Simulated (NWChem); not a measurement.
C3H3FO: results and run times by method

C3H3FO (SMILES OC1C=C1F) has 8 atoms, and is taken here as neutral and with spin multiplicity 1. A run at the B2PLYP/6-311G** level (108 basis functions) finished in 17 s in NWChem, on 1 thread of an Intel Xeon 6975P-C (Granite Rapids). Every run below took under five minutes.

Neighbour distances include: C–F 1.32 Å, C–O 1.40 Å, C–C 1.30 to 1.51 Å, O–H 0.96 Å. Single points, computed with NWChem 7.3.0. Hardware for each run: 1 thread of an Intel Xeon 6975P-C (Granite Rapids).

Method     Basis                     Energy (hartree)  HOMO–LUMO gap (eV)  Dipole (D)  Wall time  Notes
TPSS       6-31+G* (96 functions)    −291.11473        5.84                0.97        23 s       also forces
HF         def2-SVP (85 functions)   −289.29912        15.31               0.98        9.0 s      also forces
B3LYP      6-31G* (81 functions)     −291.05733        7.87                0.88        26 s       Cartesian functions; also forces
CAM-B3LYP  6-31+G* (96 functions)    −290.96201        –                   1.03        74 s       also forces
PBE0       def2-SVP (85 functions)   −290.54338        8.26                0.84        24 s       also forces
B2PLYP     6-311G** (108 functions)  −290.89948        –                   –           17 s       5 frozen orbitals

No ratio to TPSS/6-31+G* is drawn for the higher levels, because of different settings or possibly different loads on the hosts.

The B2PLYP/6-311G** run was launched with:
    nwchem struct.nw > struct.out

Each time is the wall time of a single run on a host shared with other jobs, which makes it rough. The results hold for the settings shown, and need not be converged.
